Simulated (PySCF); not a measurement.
# What TPSS and M06-L cost for C2GdN2

C2GdN2 has 5 atoms, and is taken here with a charge of +1 and with spin multiplicity 1. A run at the M06-L level (89 basis functions) needed 4.0 s in PySCF, on 2 threads of an Intel Xeon 6975P-C (Granite Rapids), building on an earlier run. Every run below took under ten seconds.

Neighbour distances: Gd–N 2.12 Å, Gd–C 3.32 Å, C–N 1.20 Å. Single points with forces, computed with PySCF 2.14.0. Settings: Gd lcecp-1-SVP with ECP53, N def2-SVP, C def2-SVP (89 functions); density fitting; 7 f electrons in the core, outside the multiplicity; started from an earlier run. Each one ran with 2 threads of an Intel Xeon 6975P-C (Granite Rapids).
- M06-L: 4.0 s; energy −221.17789 hartree, HOMO–LUMO gap 3.16 eV
- TPSS: 4.1 s; energy −221.23345 hartree, HOMO–LUMO gap 2.58 eV

No ratio is drawn from the two times, because of a start from an earlier run.

The M06-L run was launched with `OMP_NUM_THREADS=2 python run.py`.

Times are wall-clock times, each measured once on a host shared with other jobs, which makes it rough. The results hold for the settings shown, and need not be converged.
